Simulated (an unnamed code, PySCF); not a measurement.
# C5H5ClN2: results and run times by method

C5H5ClN2 (SMILES Cc1ncncc1Cl) has 13 atoms, and is taken here as neutral and with spin multiplicity 1. A run at the CCSD(T)/def2-SVP level (141 basis functions) needed 86 s in the unnamed code, on 2 threads of an Intel Xeon at 2.5 GHz (Skylake/Cascade Lake).

Neighbour distances: C–Cl 1.74 Å, C–N 1.33 to 1.34 Å, C–C 1.40 to 1.50 Å, C–H 1.10 Å. Single points, run with the unnamed code. Each run used 2 threads of an Intel Xeon at 2.5 GHz (Skylake/Cascade Lake).
- MP2 (def2-TZVPP, 329 functions; 12 frozen orbitals): 43 s; energy −762.13958 hartree, correlation energy −1.37292 hartree
- CCSD(T) (def2-SVP, 141 functions; 12 frozen orbitals): 86 s; energy −761.46935 hartree, correlation energy −1.19861 hartree

No cost ratio is given, since the runs differ in settings.

Another geometry was used too. Neighbour distances: C–Cl 1.72 Å, C–N 1.32 to 1.33 Å, C–C 1.39 to 1.49 Å, C–H 1.08 to 1.09 Å. Single point, run with PySCF 2.14.0 (with in-house routines). Settings: def2-SVP (141 functions); density fitting; continuum solvent, dichloromethane. B3LYP result: energy −762.89147 hartree, HOMO–LUMO gap 5.85 eV, dipole 1.79 D.

Neighbour distances: C–Cl 1.72 Å, C–N 1.32 to 1.33 Å, C–C 1.39 to 1.49 Å, C–H 1.08 to 1.09 Å. Single point, computed with the unnamed code. Settings: def2-SVP (141 functions); no search from other starts. r²SCAN-D4 took 6.6 s on 2 threads of an Intel Xeon at 2.5 GHz (Skylake/Cascade Lake). Result: energy −762.67606 hartree, HOMO–LUMO gap 4.09 eV.

The CCSD(T)/def2-SVP run was launched with `dft run input.yaml --threads 2 --pin off --max-ram 5220MiB --events-out events.jsonl --progress --plain --runs-dir runs`.

Times are wall-clock times, each measured once on a shared host, where other jobs can slow it. The times of the unnamed code are those of a development build of December 2026. Unless noted, its times include a search for a lower state from other starts. Results belong to these settings; their convergence is not shown here.
